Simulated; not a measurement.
How long does PBE0 take for CH5FOSn?

CH5FOSn (SMILES [CH3][SnH]([OH])[F]) has 9 atoms, and is taken here as neutral and with spin multiplicity 3, which need not be its ground state. A run at the PBE0/def2-TZVPD level (218 basis functions) needed 61 s, on 2 threads of an Intel Xeon at 2.5 GHz (Skylake/Cascade Lake).

Neighbour distances include: Sn–F 1.95 Å, Sn–O 1.98 Å, Sn–C 2.12 Å, Sn–H 1.71 Å. Single point, computed with an electronic-structure code. Settings: def2-TZVPD (218 functions); unrestricted; core potential. PBE0 took 61 s on 2 threads of an Intel Xeon at 2.5 GHz (Skylake/Cascade Lake). Result: energy −430.18691 hartree.

Another geometry was used too. Neighbour distances include: Sn–F 1.97 Å, Sn–O 1.95 Å, Sn–C 2.16 Å, Sn–H 1.70 Å. Single point, computed with an electronic-structure code. Settings: def2-SVP (93 functions); unrestricted; no search from other starts; core potential. r²SCAN-D4 took 9.7 s on 2 threads of an Intel Xeon at 2.5 GHz (Skylake/Cascade Lake). Result: energy −430.10867 hartree.

The PBE0/def2-TZVPD run was launched with:
    dft run input.yaml --threads 2 --pin off --max-ram 4350MiB --events-out events.jsonl --progress --plain --runs-dir runs

Each time is the wall time of a single run on a shared host, where other jobs can slow it. The program was a development build of December 2026, and later builds may differ in speed. Unless noted, its times include a search for a lower state from other starts. Results belong to these settings; their convergence is not shown here.
